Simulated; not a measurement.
# How long does PBE0 take for NHSO?

NHSO has 4 atoms, and is taken here with a charge of −1 and with spin multiplicity 2. A run at the PBE0/def2-TZVPD level (132 basis functions) finished in 2.6 s, on 1 thread of an Intel Xeon Platinum 8488C (Sapphire Rapids). Every run below took under ten seconds.

Neighbour distances: S–O 1.48 Å, N–S 1.54 Å, N–H 1.03 Å. Single point, computed with an electronic-structure code. Settings: def2-TZVPD (132 functions); unrestricted; no search from other starts. PBE0 took 2.6 s on 1 thread of an Intel Xeon Platinum 8488C (Sapphire Rapids). Result: energy −528.54964 hartree.

Another geometry was used too. Neighbour distances: S–O 1.45 Å, N–S 1.50 Å, N–H 1.02 Å. Single point with forces, run with an electronic-structure code. Settings: def2-TZVP (105 functions); unrestricted. PBE took 3.6 s on 2 threads of an AMD EPYC 7R13 (Zen 3). Result: energy −528.50623 hartree.

The PBE0/def2-TZVPD run was launched with `dft run input.yaml --threads 1 --pin off --max-ram 2610MiB --events-out events.jsonl --progress --plain --runs-dir runs`.

Times are wall-clock times, each measured once on a host shared with other jobs, which makes it rough. The times of the program are those of a development build of December 2026. Unless noted, its times include a search for a lower state from other starts. The results hold for the settings shown, and need not be converged.
